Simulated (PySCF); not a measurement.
# C5H12OSi2 at 2 levels of theory: results, times and hardware

C5H12OSi2 (SMILES C#C[SiH2]O[SiH2]C(C)C) has 20 atoms, and is taken here as neutral and with spin multiplicity 1. An NMR calculation at the PBE0/pcSseg-1 level (210 basis functions) finished in 37 s in PySCF, on 1 thread of an Arm Neoverse V1. Every run below took under a minute.

Neighbour distances include: Si–O 1.65 to 1.67 Å, Si–C 1.84 to 1.88 Å, C–C 1.22 to 1.53 Å, Si–H 1.49 to 1.50 Å. NMR calculations, computed with PySCF 2.14.0 (with in-house routines). Settings: pcSseg-1 (210 functions); density fitting. Hardware for each run: 1 thread of an Arm Neoverse V1.
- PBE0 (continuum solvent, dichloromethane): 37 s; mean C shielding 135.9 ppm, mean H shielding 28.73 ppm, HOMO–LUMO gap 7.31 eV
- mPW1PW91: 34 s; mean C shielding 135.4 ppm, mean H shielding 28.86 ppm, HOMO–LUMO gap 7.40 eV

No ratio is drawn from the two times, since the runs differ in settings.

Times are wall-clock times, each measured once on a host shared with other jobs, which makes it rough. Results belong to these settings; their convergence is not shown here.
